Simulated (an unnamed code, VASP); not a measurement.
# How long does r²SCAN take for Cu2S2?

The system is a slab of composition Cu2S2. A run at the r²SCAN level (4 atoms, 5×5×1 k mesh) needed 4.9 min in VASP, with 1 MPI rank on an Intel Xeon.

Starting cell: 4 atoms, edges of 3.745, 3.745 and 22.000 Å, angles of 90°. Relaxation of the atoms and part of the cell, computed with the unnamed code. Further output: fields on a grid. Settings: plane waves to 420 eV with PAW; an 11×11×1 k mesh; no spin polarisation; PBE. Result: no gap.

Another structure of this composition: 4 atoms, edges of 3.649, 3.649 and 15.870 Å, angles of 90°. Single point with forces, stress and fields on a grid, computed with VASP 6.6.1. Settings: plane waves to 580 eV with PAW (Cu, S); a 5×5×1 k mesh; no spin polarisation. r²SCAN took 4.9 min with 1 MPI rank on an Intel Xeon. Result: no gap, largest force 1.557 eV/Å.

The forces show that the atoms are well away from equilibrium. The time of r²SCAN includes a first step with PBE, which took 1.7 min.

Each step of the r²SCAN run was launched with `mpirun -np 1 vasp_std > vasp.out`.

Times are wall-clock times, each measured once on a host shared with other jobs, which makes it rough. The unnamed code was a development build of December 2026. The results hold for the settings shown, and need not be converged.
